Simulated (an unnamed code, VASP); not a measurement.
# The cost of calculations on W9Ru

The system is a slab of composition W9Ru. A relaxation of the atoms at the r²SCAN level (10 atoms, 12×8×1 k mesh) needed 4.1 min in the unnamed code, on 4 threads of an Intel Xeon 6975P-C (Granite Rapids).

Starting cell: 10 atoms, edges of 3.169, 4.482 and 20.963 Å, angles of 90°. Relaxation of the atoms, run with the unnamed code. Further output: fields on a grid. Settings: plane waves to 500 eV with PAW (an earlier set); a 12×8×1 k mesh; no spin polarisation. r²SCAN took 4.1 min on 4 threads of an Intel Xeon 6975P-C (Granite Rapids). Result: no gap.

Another structure of this composition: 10 atoms, edges of 3.184, 4.502 and 21.005 Å, angles of 90°. Single point with forces and stress, computed with VASP 6.6.1. Settings: plane waves to 520 eV with PAW (Ru_pv, W_sv); a 12×8×1 k mesh; no spin polarisation; PBE. Result: no gap, largest force 0.037 eV/Å.

The r²SCAN run was launched with `dft run input.yaml --threads 4 --pin off --max-ram 10240MiB --backend cpu --events-out ev --progress --plain --runs-dir out`.

Each time is the wall time of a single run on a shared host, where other jobs can slow it. The times of the unnamed code are those of a development build of December 2026. Results belong to these settings; their convergence is not shown here.
